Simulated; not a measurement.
# How long does MP2 take for CH6B2Si?

CH6B2Si has 10 atoms, and is taken here as neutral and with spin multiplicity 3, which need not be its ground state. A run at the MP2/def2-mTZVP level (97 basis functions) took 9.0 s, on 2 threads of an AMD EPYC 7B13 (Zen 3). Every run below took under ten seconds.

Neighbour distances include: Si–C 1.87 Å, B–Si 1.90 to 2.10 Å, B–C 1.59 Å, B–B 1.69 Å. Single points with forces, computed with an electronic-structure code. Settings: unrestricted. Each one ran with 2 threads of an AMD EPYC 7B13 (Zen 3).

| Method | Basis | Energy (hartree) | Correlation energy (hartree) | Dipole (D) | Wall time | Notes |
| --- | --- | --- | --- | --- | --- | --- |
| r²SCAN50-D3(BJ)-ATM | def2-SVPD (132 functions) | −380.50457 | – | 0.81 | 4.6 s |  |
| MP2 | def2-mTZVP (97 functions) | −379.88417 | −0.36802 | – | 9.0 s | 8 frozen orbitals |

No ratio is drawn from the two times, since the runs differ in settings.

The MP2/def2-mTZVP run was launched with `dft run in.yaml --threads 2 --pin off --events-out ev --progress --plain --max-ram 4352MiB`.

Each time is the wall time of a single run on a host shared with other jobs, which makes it rough. The times of the program are those of a development build of December 2026. Unless noted, its times include a search for a lower state from other starts. The results hold for the settings shown, and need not be converged.
